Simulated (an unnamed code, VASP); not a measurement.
# The cost of calculations on ScOs

The system is a crystal of composition ScOs. A relaxation of cell and atoms at the r²SCAN level (2 atoms, 14×14×14 k mesh) needed 44 s in the unnamed code, on 1 thread of an Arm Neoverse V1.

Starting cell: 2 atoms, space group Pm-3m, edges of 3.233 Å, angles of 90°, 16.90 Å³ per atom. Relaxation of cell and atoms, computed with the unnamed code. Settings: plane waves to 500 eV with PAW; a 14×14×14 k mesh; no spin polarisation. r²SCAN took 44 s on 1 thread of an Arm Neoverse V1. Result: relaxed volume 16.45 Å³/atom, no gap.

Another cell: 2 atoms, space group Pm-3m, edges of 3.256 Å, angles of 90°, 17.26 Å³ per atom. Single point, computed with VASP 6.6.1. Settings: plane waves to 600 eV with PAW (Os, Sc_sv); a 10×10×10 k mesh; no spin polarisation; PBE. Result: no gap, pressure −4.8 GPa.

The r²SCAN run was launched with `dft run input.yaml --threads 1 --pin off --max-ram 2560MiB --backend cpu --events-out ev --progress --plain --runs-dir out`.

Each time is the wall time of a single run on a shared host, where other jobs can slow it. The times of the unnamed code are those of a development build of December 2026. The results hold for the settings shown, and need not be converged.
